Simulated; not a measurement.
# The cost of calculations on AlHOClF

AlHOClF (SMILES [OH][Al]([F])[Cl]) has 5 atoms, and is taken here as neutral and with spin multiplicity 3, which need not be its ground state. A run at the PBE0/def2-SVP level (69 basis functions) needed 5.5 s, on 2 threads of an AMD EPYC 7R13 (Zen 3). Every run below took under ten seconds.

Neighbour distances: Al–Cl 2.08 Å, Al–F 1.63 Å, Al–O 1.68 Å, O–H 0.96 Å. Single point, run with an electronic-structure code. Settings: def2-SVP (69 functions); unrestricted. PBE0 took 5.5 s on 2 threads of an AMD EPYC 7R13 (Zen 3). Result: energy −877.44407 hartree.

Another geometry was used too. Neighbour distances: Al–Cl 2.01 Å, Al–F 1.65 Å, Al–O 1.64 Å, O–H 0.95 Å. Single point, computed with an electronic-structure code. Settings: def2-SVP (69 functions); unrestricted; no search from other starts. r²SCAN-D4 took 5.7 s on 1 thread of an Intel Xeon at 2.5 GHz (Skylake/Cascade Lake). Result: energy −877.75605 hartree.

The PBE0 run was launched with `dft run in.yaml --threads 2 --pin off --events-out ev --progress --plain --max-ram 31744MiB --backend cpu`.

Times are wall-clock times, each measured once on a shared host, where other jobs can slow it. The times of the program are those of a development build of December 2026. Unless noted, its times include a search for a lower state from other starts. Results belong to these settings; their convergence is not shown here.
